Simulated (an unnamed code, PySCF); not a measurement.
# C4H8O3: results and run times by method

C4H8O3 (SMILES CCOC(=O)OC) has 15 atoms, and is taken here as neutral and with spin multiplicity 1. A run at the CCSD(T)/def2-TZVPP level (329 basis functions) took 17 s in the unnamed code, on one NVIDIA H100 GPU and 2 threads of an AMD EPYC 7R13 (Zen 3).

Neighbour distances: C–O 1.20 to 1.43 Å, C–C 1.51 Å, C–H 1.09 Å. Single points, computed with the unnamed code. Each one ran with one NVIDIA H100 GPU and 2 threads of an AMD EPYC 7R13 (Zen 3).

| Method | Basis | Energy (hartree) | Correlation energy (hartree) | HOMO–LUMO gap (eV) | Dipole (D) | Wall time | Notes |
| --- | --- | --- | --- | --- | --- | --- | --- |
| PBE-D4 | def2-TZVPP (329 functions) | −382.65068 | – | 6.68 | 0.48 | 3.3 s | also forces |
| r²SCAN-D4 | def2-TZVPP (329 functions) | −382.88634 | – | 7.38 | 0.49 | 3.8 s | also forces |
| B3LYP-D4 | def2-TZVPP (329 functions) | −383.10941 | – | 8.96 | 0.45 | 4.4 s | also forces |
| PBE0-D4 | def2-TZVPP (329 functions) | −382.66587 | – | 9.57 | – | 3.2 s |  |
| ωB97X-V | def2-TZVPP (329 functions) | −382.96886 | – | 14.11 | – | 4.5 s |  |
| B2PLYP | def2-TZVPP (329 functions) | −382.79758 | – | – | – | 4.0 s | 7 frozen orbitals |
| MP2 | def2-QZVPP (639 functions) | −382.38261 | −1.46720 | – | – | 7.0 s | 7 frozen orbitals |
| CCSD(T) | def2-TZVPP (329 functions) | −382.35907 | −1.46109 | – | – | 17 s | 7 frozen orbitals |

No ratio to PBE-D4/def2-TZVPP is drawn for the higher levels, because of different settings or a GPU on a shared host.

Neighbour distances: C–O 1.20 to 1.43 Å, C–C 1.51 Å, C–H 1.09 Å. Single points, computed with PySCF 2.14.0. Settings: density fitting. Hardware for each run: 2 threads of an Intel Xeon 6975P-C (Granite Rapids).

| Method | Basis | Energy (hartree) | Correlation energy (hartree) | HOMO–LUMO gap (eV) | Dipole (D) | Notes |
| --- | --- | --- | --- | --- | --- | --- |
| PBE-D4 | def2-TZVPP (329 functions) | −382.64614 | – | 6.64 | 3.54 |  |
| r²SCAN-D4 | def2-TZVPP (329 functions) | −382.88129 | – | 7.34 | 3.65 |  |
| B3LYP-D4 | def2-TZVPP (329 functions) | −383.10462 | – | 8.77 | 3.67 |  |
| B2PLYP | def2-TZVPP (329 functions) | −382.79215 | – | – | – | 7 frozen orbitals |
| MP2 | def2-TZVPP (329 functions) | −382.25966 | −1.36819 | – | – | 7 frozen orbitals |
| CCSD(T) | def2-SVP (138 functions) | −381.62611 | −1.18116 | – | – | 7 frozen orbitals |

The CCSD(T)/def2-TZVPP run was launched with `dft run in.yaml --threads 2 --pin off --events-out ev --progress --plain --max-ram 22528MiB --backend cuda --devices 0, --max-vram 18GiB`.

Times are wall-clock times, each measured once on a shared host, where other jobs can slow it. Other jobs may have used the GPU too. The times of the unnamed code are those of a development build of December 2026. Unless noted, its times include a search for a lower state from other starts. The results hold for the settings shown, and need not be converged.
